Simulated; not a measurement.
# C2H7O3: results and run times by method

C2H7O3 (SMILES OC(O)C[OH2+]) has 12 atoms, and is taken here with a charge of +1 and with spin multiplicity 1. A run at the CCSD(T)/def2-SVP level (105 basis functions) finished in 12 s, on 2 threads of an Arm Neoverse V1.

Neighbour distances: C–O 1.37 to 1.47 Å, C–C 1.53 Å, O–H 0.97 to 1.05 Å, C–H 1.10 Å. Single points, run with an electronic-structure code. Hardware for each run: 2 threads of an Arm Neoverse V1.

| Method | Basis | Energy (hartree) | Correlation energy (hartree) | Wall time | Notes |
| --- | --- | --- | --- | --- | --- |
| MP2 | def2-TZVPP (253 functions) | −305.31906 | −1.06464 | 5.7 s | 5 frozen orbitals |
| CCSD(T) | def2-SVP (105 functions) | −304.79440 | −0.90629 | 12 s | 5 frozen orbitals |

No cost ratio is given, since the runs differ in settings.

Another geometry was used too. Neighbour distances: C–O 1.40 to 1.46 Å, C–C 1.54 Å, O–H 0.96 to 1.00 Å, C–H 1.09 to 1.10 Å. Single point, run with an electronic-structure code. Settings: def2-SVP (105 functions); no search from other starts. r²SCAN-D4 took 1.9 s on 2 threads of an Arm Neoverse V1. Result: energy −305.40940 hartree.

The CCSD(T)/def2-SVP run was launched with `dft run input.yaml --threads 2 --pin off --max-ram 4350MiB --events-out events.jsonl --progress --plain --runs-dir runs`.

Each time is the wall time of a single run on a host shared with other jobs, which makes it rough. The times of the program are those of a development build of December 2026. Unless noted, its times include a search for a lower state from other starts. Results belong to these settings; their convergence is not shown here.
